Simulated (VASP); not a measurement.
# How long does r²SCAN take for CmC?

The system is a crystal of composition CmC. A run at the r²SCAN level (4 atoms, 12×12×5 k mesh) took 20 min in VASP, with 1 MPI rank on an Intel Xeon.

Cell: 2 atoms, space group P-6m2, edges of 3.542, 3.542 and 3.239 Å, angles of 90°, 90° and 120°, 17.59 Å³ per atom. Single point with forces, stress and populations, run with VASP 6.6.1. Settings: plane waves to 600 eV with PAW (C, Cm); a 10×10×10 k mesh; spin-polarised. PBE+U (U = 1 eV on Cm) took 1.9 min with 1 MPI rank on an Intel Xeon. Result: no gap, pressure −4.8 GPa, net moment 6.06 μB.

Another cell: 4 atoms, space group P-6m2, edges of 3.483, 3.483 and 6.364 Å, angles of 90°, 90° and 120°, 16.72 Å³ per atom. Single point with forces, stress, populations and fields on a grid, run with VASP 6.6.1. Settings: plane waves to 800 eV with PAW (C, Cm); a 12×12×5 k mesh; spin-polarised. r²SCAN took 20 min with 1 MPI rank on an Intel Xeon. Result: no gap, pressure −0.2 GPa.

The time of r²SCAN includes a first step with PBE, which took 8.0 min.

Each step of the r²SCAN run was launched with `mpirun -np 1 vasp_std > vasp.out`.

Each time is the wall time of a single run on a host shared with other jobs, which makes it rough. Some runs may not have reached the lowest state. The results hold for the settings shown, and need not be converged.
